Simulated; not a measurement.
# What PBE and RPA@PBE cost for B8H13

B8H13 has 21 atoms, and is taken here with a charge of −1 and with spin multiplicity 1. A run at the RPA@PBE/def2-SVPD level (264 basis functions) took 17 s, on 4 threads of an Arm Neoverse V1, building on an earlier run. Every run below took under a minute.

Neighbour distances: B–B 1.66 to 2.08 Å, B–H 1.20 to 1.36 Å. Single points, computed with an electronic-structure code. Settings: no search from other starts. Each run used 4 threads of an Arm Neoverse V1.
- PBE-D4 (def2-TZVPD, 413 functions; started from an earlier run; also forces): 13 s; energy −206.41562 hartree, HOMO–LUMO gap 4.33 eV
- r²SCAN-D4 (def2-TZVPD, 413 functions; started from an earlier run): 18 s; energy −206.61624 hartree, HOMO–LUMO gap 4.72 eV
- HF (STO-3G, 53 functions): 0.35 s; energy −202.37114 hartree, HOMO–LUMO gap 13.93 eV
- PBE0-D4 (def2-TZVPD, 413 functions; started from an earlier run): 21 s; energy −206.47809 hartree, HOMO–LUMO gap 6.09 eV
- MP2 (def2-SVPD, 264 functions; 8 frozen orbitals; started from an earlier run): 10 s; energy −205.71204 hartree, correlation energy −0.88319 hartree
- RPA@PBE (def2-SVPD, 264 functions; 8 frozen orbitals; started from an earlier run): 17 s; energy −206.30279 hartree, correlation energy −1.53414 hartree

No ratio to PBE-D4/def2-TZVPD is drawn for the higher levels, since the runs differ in settings.

The RPA@PBE/def2-SVPD run was launched with `dft run in.yaml --threads 4 --pin off --events-out ev --progress --plain --max-ram 4787MiB`.

Each time is the wall time of a single run on a host shared with other jobs, which makes it rough. The times of the program are those of a development build of December 2026. Results belong to these settings; their convergence is not shown here.
